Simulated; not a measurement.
# MnGe63 at 2 levels of theory: results, times and hardware

The system is a supercell of composition MnGe63 with a charge of −1 per cell. A run at the HSE06 level (64 atoms, 1×1×1 shifted k mesh) finished in 97 s, on one NVIDIA H100 GPU and 10 threads of an AMD EPYC 7R13 (Zen 3).

Cell: 64 atoms, edges of 11.351 Å, angles of 90°, 22.85 Å³ per atom. Single points with forces, populations and analysis of states, run with an electronic-structure code. Settings: a 1×1×1 shifted k mesh; spin-polarised; symmetry off. Hardware for each run: one NVIDIA H100 GPU and 10 threads of an AMD EPYC 7R13 (Zen 3).
- r²SCAN (plane waves to 500 eV with PAW): 12 s; gap 0.21 eV, largest force 0.459 eV/Å, net moment 4.00 μB
- HSE06 (plane waves to 420 eV with PAW): 97 s; largest force 0.812 eV/Å

No cost ratio is given, since the runs differ in settings. At one k point in this cell, the results of HSE06 may be off.

The HSE06 run was launched with `dft run in.yaml --threads 10 --pin off --max-ram 102600MiB --runs-dir r --events-out ev --progress --plain --backend cuda --devices 0, --max-vram 75GiB`.

Each time is the wall time of a single run on a host shared with other jobs, which makes it rough. Other jobs may have used the GPU too. The times of the program are those of a development build of December 2026. With spin, its times can include a search for a lower state. Gaps lie between the cell's highest filled and lowest empty level on the k mesh. Results belong to these settings; their convergence is not shown here.
